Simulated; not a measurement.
# The cost of calculations on C3H15Al3O3

C3H15Al3O3 has 24 atoms, and is taken here as neutral and with spin multiplicity 1. A run at the RPA@PBE/def2-SVP level (213 basis functions) took 7.0 s, on 4 threads of an Arm Neoverse V2, building on an earlier run.

Neighbour distances: Al–O 1.87 to 1.89 Å, C–O 1.44 to 1.45 Å, Al–H 1.60 Å, C–H 1.11 Å. Single points, run with an electronic-structure code. Settings: no search from other starts. Each run used 4 threads of an Arm Neoverse V2.

| Method | Basis | Energy (hartree) | Correlation energy (hartree) | HOMO–LUMO gap (eV) | Dipole (D) | Wall time | Notes |
| --- | --- | --- | --- | --- | --- | --- | --- |
| PBE-D4 | def2-SVP (213 functions) | −1075.19343 | – | 5.90 | – | 3.2 s | started from an earlier run |
| r²SCAN-D4 | def2-TZVP (387 functions) | −1076.41687 | – | 6.38 | 1.65 | 15 s | started from an earlier run; also forces |
| HF | 6-31G (123 functions) | −1072.67669 | – | 13.95 | – | 1.1 s |  |
| B3LYP-D4 | 6-31G (123 functions) | −1076.43614 | – | 7.65 | – | 3.0 s |  |
| PBE0-D4 | def2-SVP (213 functions) | −1075.30462 | – | 8.03 | – | 5.5 s | started from an earlier run |
| MP2 | def2-SVP (213 functions) | −1073.63260 | −1.21020 | – | – | 3.6 s | 21 frozen orbitals; started from an earlier run |
| RPA@PBE | def2-SVP (213 functions) | −1074.36984 | −2.03658 | – | – | 7.0 s | 21 frozen orbitals; started from an earlier run |

On like hardware and at like settings, B3LYP-D4/6-31G took about 2.8 times as long as HF/6-31G. No ratio to HF/6-31G is drawn for PBE0-D4/def2-SVP, MP2/def2-SVP or RPA@PBE/def2-SVP, since the runs differ in settings.

The RPA@PBE/def2-SVP run was launched with `dft run in.yaml --threads 4 --pin off --events-out ev --progress --plain --max-ram 6963MiB`.

Times are wall-clock times, each measured once on a host shared with other jobs, which makes it rough. The program was a development build of December 2026, and later builds may differ in speed. The results hold for the settings shown, and need not be converged.
